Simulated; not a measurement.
# W3Br at 2 levels of theory: results, times and hardware

The system is a crystal of composition W3Br. A run at the r²SCAN level (4 atoms, 12×12×6 k mesh) finished in 42 s, on 1 thread of an Intel Xeon at 2.5 GHz (Skylake/Cascade Lake). Every run below took under five minutes.

Cell: 4 atoms, space group P4/mmm, edges of 3.095, 3.095 and 7.174 Å, angles of 90°, 17.18 Å³ per atom. Single points with forces and stress, run with an electronic-structure code. Settings: a 12×12×6 k mesh; no spin polarisation. Each run used 1 thread of an Intel Xeon at 2.5 GHz (Skylake/Cascade Lake).

| Method | Basis | Gap (eV) | Pressure (GPa) | Largest force (eV/Å) | Wall time | Notes |
| --- | --- | --- | --- | --- | --- | --- |
| PBE | PAW, 420 eV | none | 0.0 | 0.000 | 2.3 min | also bands on a path, DOS, Bader charges, populations and fields on a grid |
| r²SCAN | PAW, 500 eV | none | −3.0 | 0.402 | 42 s |  |

No ratio is drawn from the two times, since the runs differ in settings.

The r²SCAN run was launched with `dft run input.yaml --threads 1 --pin off --max-ram 2560MiB --backend cpu --events-out ev --progress --plain --runs-dir out`.

Each time is the wall time of a single run on a host shared with other jobs, which makes it rough. The times of the program are those of a development build of December 2026. The results hold for the settings shown, and need not be converged.
